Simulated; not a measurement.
# What PBE and CCSD(T) cost for C2H3Ge

C2H3Ge has 6 atoms, and is taken here with a charge of +1 and with spin multiplicity 1. A run at the CCSD(T)/def2-TZVPP level (152 basis functions) needed 13 s, on 2 threads of an Arm Neoverse V2.

Neighbour distances: Ge–C 1.89 to 2.34 Å, C–C 1.34 Å, C–H 1.08 to 1.12 Å. Single points, computed with an electronic-structure code. Settings: def2-TZVPP (152 functions). Each one ran with 2 threads of an Arm Neoverse V2.
- PBE-D4: 1.6 s; energy −2154.29512 hartree
- r²SCAN-D4: 3.8 s; energy −2154.64607 hartree
- B3LYP-D4: 2.1 s; energy −2154.76715 hartree
- PBE0-D4: 2.2 s; energy −2154.35181 hartree, HOMO–LUMO gap 5.39 eV
- ωB97M-V: 7.5 s; energy −2154.56201 hartree
- CCSD(T) (11 frozen orbitals): 13 s; energy −2153.13393 hartree, correlation energy −0.56418 hartree

With matching settings and hardware, r²SCAN-D4 took about 2.3 times as long as PBE-D4, ωB97M-V about 4.7 times and CCSD(T) about 7.8 times.

The CCSD(T) run was launched with `dft run in.yaml --threads 2 --pin off --events-out ev --progress --plain --max-ram 4352MiB`.

Each time is the wall time of a single run on a shared host, where other jobs can slow it. The program was a development build of December 2026, and later builds may differ in speed. Unless noted, its times include a search for a lower state from other starts. The results hold for the settings shown, and need not be converged.
